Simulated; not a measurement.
# Timings for HgCdTe2: PBEsol and HSE06

The system is a periodic cell of composition HgCdTe2. A run at the HSE06 level (64 atoms, 1×1×1 shifted k mesh) finished in 2.1 min, on one NVIDIA H100 GPU and 4 threads of an AMD EPYC 7R13 (Zen 3).

Cell: 64 atoms, space group P1, edges of 12.999 Å, angles of 90°, 34.32 Å³ per atom. Single point with forces, populations, fields on a grid and analysis of states, run with an electronic-structure code. Settings: plane waves to 420 eV with PAW; a 1×1×1 shifted k mesh; no spin polarisation; symmetry off. HSE06 took 2.1 min on one NVIDIA H100 GPU and 4 threads of an AMD EPYC 7R13 (Zen 3). Result: gap 1.89 eV, largest force 0.059 eV/Å.

Starting cell: 64 atoms, space group P1, edges of 12.999 Å, angles of 90°, 34.32 Å³ per atom. Its atoms' positions may differ from those above. Relaxation of the atoms and part of the cell, computed with an electronic-structure code. Further output: populations. Settings: plane waves to 420 eV with PAW; a 1×1×1 shifted k mesh; no spin polarisation; symmetry off. PBEsol took 15 s on one NVIDIA H100 GPU and 4 threads of an AMD EPYC 7R13 (Zen 3). Result: relaxed volume 34.32 Å³/atom, gap 1.13 eV.

The HSE06 run was launched with `dft run in.yaml --threads 4 --pin off --max-ram 42750MiB --runs-dir r --events-out ev --progress --plain --backend cuda --devices 0, --max-vram 37GiB`.

Each time is the wall time of a single run on a host shared with other jobs, which makes it rough. Other jobs may have used the GPU too. The times of the program are those of a development build of December 2026. Gaps are read on the k mesh, which can miss the band edges. Results belong to these settings; their convergence is not shown here.
